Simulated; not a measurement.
# C3H9InTe at 8 levels of theory: results, times and hardware

C3H9InTe has 14 atoms, and is taken here as neutral and with spin multiplicity 1. A run at the CCSD(T)/def2-SVP level (139 basis functions) needed 8.5 s, on one NVIDIA H100 GPU and 2 threads of an AMD EPYC 7R13 (Zen 3), building on an earlier run.

Neighbour distances: In–Te 2.74 Å, C–Te 2.20 Å, In–C 2.18 to 2.19 Å, C–H 1.10 to 1.11 Å. Single points, run with an electronic-structure code. Settings: no search from other starts; core potential; started from an earlier run.

| Method | Basis | Energy (hartree) | Correlation energy (hartree) | HOMO–LUMO gap (eV) | Dipole (D) | Wall time | Hardware | Notes |
| --- | --- | --- | --- | --- | --- | --- | --- | --- |
| PBE-D4 | def2-TZVP (247 functions) | −577.79826 | – | 3.26 | 1.70 | 5.5 s | 2 threads, AMD EPYC 7R13 (Zen 3) | also forces |
| r²SCAN-D4 | def2-TZVP (247 functions) | −578.06885 | – | 3.68 | – | 8.0 s | 2 threads, AMD EPYC 7R13 (Zen 3) |  |
| B3LYP-D4 | def2-TZVP (247 functions) | −578.15339 | – | 4.44 | – | 7.5 s | 2 threads, AMD EPYC 7R13 (Zen 3) |  |
| HSE06-D4 | def2-TZVP (247 functions) | −577.82554 | – | 4.14 | – | 8.5 s | 2 threads, AMD EPYC 7R13 (Zen 3) |  |
| PBE0-D4 | def2-TZVP (247 functions) | −577.83681 | – | 4.88 | – | 8.0 s | 2 threads, AMD EPYC 7R13 (Zen 3) |  |
| MP2 | def2-TZVP (247 functions) | −576.39505 | −1.27387 | – | – | 9.0 s | 2 threads, AMD EPYC 7R13 (Zen 3) | 11 frozen orbitals |
| RPA@PBE | def2-TZVP (247 functions) | −576.94055 | −1.88292 | – | – | 15 s | 2 threads, AMD EPYC 7R13 (Zen 3) | 11 frozen orbitals |
| CCSD(T) | def2-SVP (139 functions) | −575.71252 | −0.73896 | – | – | 8.5 s | 1 × NVIDIA H100 + 2 threads, AMD EPYC 7R13 (Zen 3) | 11 frozen orbitals |

No ratio to PBE-D4/def2-TZVP is drawn for the higher levels, since the runs differ in hardware or settings.

The CCSD(T)/def2-SVP run was launched with `dft run in.yaml --threads 2 --pin off --events-out ev --progress --plain --max-ram 32768MiB --backend cuda --devices 0, --max-vram 18GiB`.

Each time is the wall time of a single run on a shared host, where other jobs can slow it. Other jobs may have used the GPU too. The times of the program are those of a development build of December 2026. The results hold for the settings shown, and need not be converged.
